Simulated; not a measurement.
# C3H5Cl2Ga at 3 levels of theory: results, times and hardware

C3H5Cl2Ga (SMILES CC=[CH][Ga]([Cl])[Cl]) has 11 atoms, and is taken here as neutral and with spin multiplicity 1. A run at the CCSD(T)/def2-SVP level (135 basis functions) needed 10 s, on 2 threads of an AMD EPYC 9R45 (Zen 5).

Neighbour distances: Ga–Cl 2.15 Å, Ga–C 1.92 Å, C–C 1.34 to 1.49 Å, C–H 1.10 Å. Single points, computed with an electronic-structure code. Each run used 2 threads of an AMD EPYC 9R45 (Zen 5).

| Method | Basis | Energy (hartree) | Correlation energy (hartree) | Wall time | Notes |
| --- | --- | --- | --- | --- | --- |
| MP2 | def2-TZVPP (295 functions) | −2960.03169 | −1.08775 | 4.5 s | 22 frozen orbitals |
| CCSD(T) | def2-SVP (135 functions) | −2959.20477 | −0.95102 | 10 s | 22 frozen orbitals |

No ratio is drawn from the two times, since the runs differ in settings.

Another geometry was used too. Neighbour distances: Ga–Cl 2.11 Å, Ga–C 2.03 Å, C–C 1.33 to 1.49 Å, C–H 1.09 Å. Single point, computed with an electronic-structure code. Settings: def2-SVP (135 functions); no search from other starts. r²SCAN-D4 took 1.1 s on 2 threads of an AMD EPYC 9R45 (Zen 5). Result: energy −2961.92496 hartree, HOMO–LUMO gap 4.97 eV.

The CCSD(T)/def2-SVP run was launched with `dft run input.yaml --threads 2 --pin off --max-ram 6090MiB --events-out events.jsonl --progress --plain --runs-dir runs`.

Times are wall-clock times, each measured once on a shared host, where other jobs can slow it. The times of the program are those of a development build of December 2026. Unless noted, its times include a search for a lower state from other starts. Results belong to these settings; their convergence is not shown here.
